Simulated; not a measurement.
# Timings for As2Se3: PBE, PBE0 and more

As2Se3 has 5 atoms, and is taken here as neutral and with spin multiplicity 1. A run at the PBE0-D4/def2-TZVPD level (279 basis functions) needed 16 s, on 4 threads of an Arm Neoverse V2.

Neighbour distances: As–Se 2.29 to 2.47 Å, As–As 2.64 Å. Single points, run with an electronic-structure code. Settings: def2-TZVPD (279 functions); no search from other starts. Each run used 4 threads of an Arm Neoverse V2.

| Method | Energy (hartree) | HOMO–LUMO gap (eV) | Wall time | Notes |
| --- | --- | --- | --- | --- |
| PBE-D4 | −11674.77154 | 0.07 | 6.0 s | started from an earlier run |
| r²SCAN-D4 | −11676.43912 | 0.16 | 15 s | started from an earlier run |
| PBE0-D4 | −11675.09467 | 1.55 | 16 s |  |

No ratio to PBE-D4 is drawn for r²SCAN-D4 or PBE0-D4, because of different settings or a start from an earlier run.

The PBE0-D4 run was launched with `dft run in.yaml --threads 4 --pin off --events-out ev --progress --plain --max-ram 4787MiB`.

Each time is the wall time of a single run on a host shared with other jobs, which makes it rough. The times of the program are those of a development build of December 2026. Results belong to these settings; their convergence is not shown here.
